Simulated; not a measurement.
# WAl14O24: results and run times by method

The system is a supercell of composition WAl14O24 with a charge of −1 per cell. A run at the HSE06 level (39 atoms, 1×1×1 shifted k mesh) needed 60 s, on 8 threads of an Intel Xeon Platinum 8259CL (Cascade Lake), building on an earlier run. Every run below took under five minutes.

Cell: 39 atoms, edges of 5.181, 10.361 and 10.361 Å, angles of 55.3°, 8.98 Å³ per atom. Single points with forces, run with an electronic-structure code. Settings: a 1×1×1 shifted k mesh; spin-polarised; total moment held. Each run used 8 threads of an Intel Xeon Platinum 8259CL (Cascade Lake).

| Method | Basis | Gap (eV) | Largest force (eV/Å) | Net moment (μB) | Wall time | Notes |
| --- | --- | --- | --- | --- | --- | --- |
| PBE | PAW (an earlier set), 550 eV | 0.63 | 0.008 | 1.00 | 8.3 s |  |
| r²SCAN | PAW (an earlier set), 500 eV | 1.11 | 0.355 | 1.00 | 15 s |  |
| HSE06 | PAW (an earlier set), 420 eV | 2.39 | 0.700 | 1.00 | 60 s | started from an earlier run; also populations, field gradients and analysis of states |

No ratio to PBE is drawn for r²SCAN or HSE06, since the runs differ in settings.

The HSE06 run was launched with `dft run input.yaml --threads 8 --pin off --max-ram 19783MiB --backend cpu --events-out ev --progress --plain --runs-dir out`.

Each time is the wall time of a single run on a shared host, where other jobs can slow it. The program was a development build of December 2026, and later builds may differ in speed. With spin, its times can include a search for a lower state. Gaps lie between the cell's highest filled and lowest empty level on the k mesh. The 1×1×1 mesh is coarse, and a denser one would cost more. Results belong to these settings; their convergence is not shown here.
